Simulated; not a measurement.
# The cost of calculations on Ga8Sb7As

The system is a periodic cell of composition Ga8Sb7As. A run at the HSE06 level (64 atoms, 1×1×1 k mesh) finished in 73 s, on one NVIDIA GB300 GPU and 8 threads of an Arm Neoverse V2.

Cell: 64 atoms, space group Cm, edges of 12.127 Å, angles of 90°, 27.87 Å³ per atom. Single point with forces, populations and analysis of states, run with an electronic-structure code. Settings: plane waves to 420 eV with PAW; a 1×1×1 k mesh; no spin polarisation. HSE06 took 73 s on one NVIDIA GB300 GPU and 8 threads of an Arm Neoverse V2. Result: gap 0.76 eV, largest force 0.028 eV/Å.

Starting cell: 64 atoms, space group P1, edges of 12.118 Å, angles of 90°, 27.80 Å³ per atom. Relaxation of the atoms and part of the cell, computed with an electronic-structure code. Further output: populations. Settings: plane waves to 420 eV with PAW; a 1×1×1 shifted k mesh; no spin polarisation. PBEsol took 10 s on one NVIDIA GB300 GPU and 8 threads of an Arm Neoverse V2. Result: relaxed volume 27.87 Å³/atom, gap 1.01 eV.

Each time is the wall time of a single run on a host shared with other jobs, which makes it rough. Other jobs may have used the GPU too. The program was a development build of December 2026, and later builds may differ in speed. Gaps are read on the k mesh, which can miss the band edges. The results hold for the settings shown, and need not be converged.
